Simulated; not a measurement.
# CH5BGe: results and run times by method

CH5BGe has 8 atoms, and is taken here with a charge of +1 and with spin multiplicity 2. A run at the r²SCAN-D4/def2-SVP level (85 basis functions) took 1.3 s, on 2 threads of an Intel Xeon 6975P-C (Granite Rapids). Every run below took under ten seconds.

Neighbour distances include: Ge–C 2.08 Å, B–C 1.54 Å, Ge–H 1.63 Å, C–H 1.09 to 1.10 Å. Single points, run with an electronic-structure code. Settings: unrestricted. Each one ran with 2 threads of an Intel Xeon 6975P-C (Granite Rapids).
- r²SCAN-D4 (def2-SVP, 85 functions; no search from other starts): 1.3 s; energy −2142.22256 hartree
- HF (STO-3G, 33 functions): 0.14 s; energy −2116.16292 hartree

No ratio is drawn from the two times, since the runs differ in settings.

The r²SCAN-D4/def2-SVP run was launched with `dft run input.yaml --threads 2 --pin off --max-ram 4350MiB --events-out events.jsonl --progress --plain --runs-dir runs`.

Times are wall-clock times, each measured once on a shared host, where other jobs can slow it. The program was a development build of December 2026, and later builds may differ in speed. Unless noted, its times include a search for a lower state from other starts. Results belong to these settings; their convergence is not shown here.
